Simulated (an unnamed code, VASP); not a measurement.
# PbSn2Se3 at 2 levels of theory: results, times and hardware

The system is a crystal of composition PbSn2Se3. A relaxation of cell and atoms at the r²SCAN+rVV10 level (6 atoms, 6×6×6 k mesh) needed 4.6 min in the unnamed code, on 2 threads of an Intel Xeon at 2.5 GHz (Skylake/Cascade Lake).

Starting cell: 6 atoms, space group R-3m, edges of 6.853 Å, angles of 47.5°, 26.69 Å³ per atom. Relaxation of cell and atoms, run with the unnamed code. Settings: plane waves to 500 eV with PAW; a 6×6×6 k mesh; no spin polarisation. r²SCAN+rVV10 took 4.6 min on 2 threads of an Intel Xeon at 2.5 GHz (Skylake/Cascade Lake). Result: relaxed volume 27.56 Å³/atom, no gap.

The cell is the same as at the start above. Single point with forces and stress, computed with VASP 6.6.1. Settings: plane waves to 500 eV with PAW (Pb_d, Se, Sn_d); a 4×4×4 k mesh; no spin polarisation; PBEsol. Result: no gap, pressure 0.0 GPa.

The r²SCAN+rVV10 run was launched with `dft run input.yaml --threads 2 --pin off --max-ram 2211MiB --backend cpu --events-out ev --progress --plain --runs-dir out`.

Each time is the wall time of a single run on a shared host, where other jobs can slow it. The times of the unnamed code are those of a development build of December 2026. The results hold for the settings shown, and need not be converged.
